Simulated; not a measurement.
# What HF and r²SCAN cost for ZrN3H7O

ZrN3H7O has 12 atoms, and is taken here as neutral and with spin multiplicity 3, which need not be its ground state. A run at the r²SCAN-D4/def2-SVP level (122 basis functions) needed 5.4 s, on 2 threads of an Arm Neoverse V2. Every run below took under ten seconds.

Neighbour distances include: Zr–O 1.92 Å, Zr–N 2.17 to 2.80 Å, N–N 1.33 Å, Zr–H 1.83 to 2.56 Å. Single points, run with an electronic-structure code. Settings: unrestricted. Hardware for each run: 2 threads of an Arm Neoverse V2.

| Method | Basis | Energy (hartree) | Wall time | Notes |
| --- | --- | --- | --- | --- |
| r²SCAN-D4 | def2-SVP (122 functions) | −290.38056 | 5.4 s | no search from other starts; core potential |
| HF | STO-3G (54 functions) | −3742.34169 | 1.6 s |  |

No ratio is drawn from the two times, since the runs differ in settings.

The r²SCAN-D4/def2-SVP run was launched with `dft run input.yaml --threads 2 --pin off --max-ram 5220MiB --events-out events.jsonl --progress --plain --runs-dir runs`.

Each time is the wall time of a single run on a host shared with other jobs, which makes it rough. The times of the program are those of a development build of December 2026. Unless noted, its times include a search for a lower state from other starts. Results belong to these settings; their convergence is not shown here.
